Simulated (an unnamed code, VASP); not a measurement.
# Ba4Sn4Te4S4: results and run times by method

The system is an interface cell of composition Ba4Sn4Te4S4. A run at the HSE06 level (16 atoms, 4×4×1 k mesh) took 15 s in the unnamed code, on one NVIDIA H100 GPU and 2 threads of an AMD EPYC 7R13 (Zen 3).

Cell: 16 atoms, edges of 4.533, 4.533 and 25.606 Å, angles of 90°. Single points, computed with the unnamed code. Settings: no spin polarisation. Each run used one NVIDIA H100 GPU and 2 threads of an AMD EPYC 7R13 (Zen 3).

| Method | Basis | k mesh | Gap (eV) | Largest force (eV/Å) | Wall time | Notes |
| --- | --- | --- | --- | --- | --- | --- |
| r²SCAN | PAW (an earlier set), 500 eV | 6×6×1 | 0.78 | 0.042 | 3.1 s | also forces |
| HSE06 | PAW (an earlier set), 420 eV | 4×4×1 | 1.01 | – | 15 s |  |

No ratio is drawn from the two times, since the runs differ in settings.

Another structure of this composition, at the start: 16 atoms, edges of 4.446, 4.446 and 25.280 Å, angles of 90°. Relaxation of the atoms, run with VASP 6.6.1. Settings: plane waves to 450 eV with PAW (Ba_sv, S, Sn_d, Te); a 6×6×1 k mesh; no spin polarisation. PBEsol result: gap 0.27 eV.

Times are wall-clock times, each measured once on a shared host, where other jobs can slow it. Other jobs may have used the GPU too. The unnamed code was a development build of December 2026, and later builds may differ in speed. Gaps lie between the cell's highest filled and lowest empty level on the k mesh. Results belong to these settings; their convergence is not shown here.
